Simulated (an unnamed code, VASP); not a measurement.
# What HSE06 cost for Ga4P3N

The system is a crystal of composition Ga4P3N. A run at the HSE06 level (8 atoms, 6×6×4 k mesh) finished in 2.1 min in the unnamed code, on 8 threads of an AMD EPYC 9R45 (Zen 5).

Cell: 8 atoms, space group Cm, edges of 3.687, 6.372 and 6.383 Å, angles of 100°, 90° and 106.8°, 17.65 Å³ per atom. Single points with forces and stress, run with the unnamed code. Settings: no spin polarisation.

| Method | Basis | k mesh | Gap (eV) | Pressure (GPa) | Largest force (eV/Å) | Wall time | Hardware | Notes |
| --- | --- | --- | --- | --- | --- | --- | --- | --- |
| PBEsol | PAW (an earlier set), 420 eV | 6×6×4 | 0.08 | 0.0 | 0.019 | 12 s | 3 threads, Intel Xeon at 2.3 GHz |  |
| r²SCAN | PAW (an earlier set), 500 eV | 10×10×6 | 0.23 | 0.6 | 0.069 | 51 s | 4 threads, Intel Xeon Platinum 8124M (Skylake/Cascade Lake) |  |
| HSE06 | PAW (an earlier set), 420 eV | 6×6×4 | 0.69 | 1.1 | 0.045 | 2.1 min | 8 threads, AMD EPYC 9R45 (Zen 5) | also bands on a path |

No ratio to PBEsol is drawn for r²SCAN or HSE06, since the runs differ in hardware and settings. The gap is 0.61 eV wider with HSE06 than with PBEsol.

Starting cell: 8 atoms, space group Cm, edges of 3.688, 6.388 and 6.388 Å, angles of 99.6°, 90° and 106.8°, 17.73 Å³ per atom. Relaxations of cell and atoms, computed with VASP 6.6.1. Settings: plane waves to 600 eV with PAW (Ga_d, N, P); no spin polarisation.

| Method | k mesh | Relaxed volume (Å³/atom) | Gap (eV) |
| --- | --- | --- | --- |
| PBE | 6×6×4 | 18.33 | 0.07 |
| r²SCAN | 7×7×4 | 17.76 | 0.25 |

No cost ratio is given, since the runs differ in hardware and settings.

The HSE06 run was launched with `dft run input.yaml --threads 8 --pin off --max-ram 22528MiB --backend cpu --events-out ev --progress --plain --runs-dir out`.

Each time is the wall time of a single run on a host shared with other jobs, which makes it rough. The unnamed code was a development build of December 2026, and later builds may differ in speed. Gaps are read on the k mesh, which can miss the band edges. The results hold for the settings shown, and need not be converged.
